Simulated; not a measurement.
# C4H6F3NO: results and run times by method

C4H6F3NO (SMILES NC1CC(C(F)(F)F)O1) has 15 atoms, and is taken here as neutral and with spin multiplicity 3, which need not be its ground state. A run at the PBE0/def2-SVPD level (240 basis functions) finished in 82 s, on 2 threads of an Intel Xeon at 2.5 GHz (Skylake/Cascade Lake).

Neighbour distances include: C–F 1.35 to 1.36 Å, C–O 1.43 to 1.49 Å, C–N 1.41 Å, C–C 1.53 to 1.54 Å. Single point, run with an electronic-structure code. Settings: def2-SVPD (240 functions); unrestricted. PBE0 took 82 s on 2 threads of an Intel Xeon at 2.5 GHz (Skylake/Cascade Lake). Result: energy −584.27906 hartree.

Another geometry was used too. Neighbour distances include: C–F 1.33 to 1.34 Å, C–O 1.41 to 1.47 Å, C–N 1.41 Å, C–C 1.53 to 1.54 Å. Single point, run with an electronic-structure code. Settings: def2-SVP (156 functions); unrestricted; no search from other starts. r²SCAN-D4 took 22 s on 2 threads of an Intel Xeon at 2.5 GHz (Skylake/Cascade Lake). Result: energy −584.53937 hartree.

The PBE0/def2-SVPD run was launched with `dft run input.yaml --threads 2 --pin off --max-ram 5220MiB --events-out events.jsonl --progress --plain --runs-dir runs`.

Times are wall-clock times, each measured once on a shared host, where other jobs can slow it. The times of the program are those of a development build of December 2026. Unless noted, its times include a search for a lower state from other starts. The results hold for the settings shown, and need not be converged.
